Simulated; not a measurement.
# Li32GeCl31: results and run times by method

The system is a supercell of composition Li32GeCl31 with a charge of −1 per cell. A run at the HSE06 level (64 atoms, 1×1×1 shifted k mesh) finished in 15 s, on one NVIDIA GB200 GPU and 8 threads of an Arm Neoverse V2. Every run below took under a minute.

Cell: 64 atoms, edges of 10.133 Å, angles of 90°, 16.26 Å³ per atom. Single points with forces, populations and analysis of states, computed with an electronic-structure code. Settings: a 1×1×1 shifted k mesh; no spin polarisation; symmetry off. Hardware for each run: one NVIDIA GB200 GPU and 8 threads of an Arm Neoverse V2.
- r²SCAN (plane waves to 500 eV with PAW): 5.3 s; no gap, largest force 0.029 eV/Å
- HSE06 (plane waves to 420 eV with PAW): 15 s; gap 0.95 eV, largest force 0.026 eV/Å

No cost ratio is given, since the runs differ in settings.

The HSE06 run was launched with `dft run in.yaml --threads 8 --pin off --max-ram 118750MiB --runs-dir r --events-out ev --progress --plain --backend cuda --devices 0, --max-vram 170GiB`.

Times are wall-clock times, each measured once on a shared host, where other jobs can slow it. Other jobs may have used the GPU too. The times of the program are those of a development build of December 2026. Gaps lie between the cell's highest filled and lowest empty level on the k mesh. The 1×1×1 mesh is coarse, and a denser one would cost more. The results hold for the settings shown, and need not be converged.
